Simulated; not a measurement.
# What HF and r²SCAN cost for AlSiO2F

AlSiO2F has 5 atoms, and is taken here as neutral and with spin multiplicity 1. A run at the r²SCAN-D4/def2-SVP level (78 basis functions) took 2.1 s, on 1 thread of an Arm Neoverse V2. Every run below took under ten seconds.

Neighbour distances: Si–F 1.63 Å, Si–O 1.63 Å, Al–O 1.57 to 1.66 Å. Single points, run with an electronic-structure code. Hardware for each run: 1 thread of an Arm Neoverse V2.

| Method | Basis | Energy (hartree) | HOMO–LUMO gap (eV) | Wall time | Notes |
| --- | --- | --- | --- | --- | --- |
| r²SCAN-D4 | def2-SVP (78 functions) | −781.78573 | 3.66 | 2.1 s | no search from other starts |
| HF | STO-3G (33 functions) | −770.32160 | – | 0.18 s |  |

No cost ratio is given, since the runs differ in settings.

The r²SCAN-D4/def2-SVP run was launched with `dft run input.yaml --threads 1 --pin off --max-ram 2610MiB --events-out events.jsonl --progress --plain --runs-dir runs`.

Each time is the wall time of a single run on a shared host, where other jobs can slow it. The times of the program are those of a development build of December 2026. Unless noted, its times include a search for a lower state from other starts. Results belong to these settings; their convergence is not shown here.
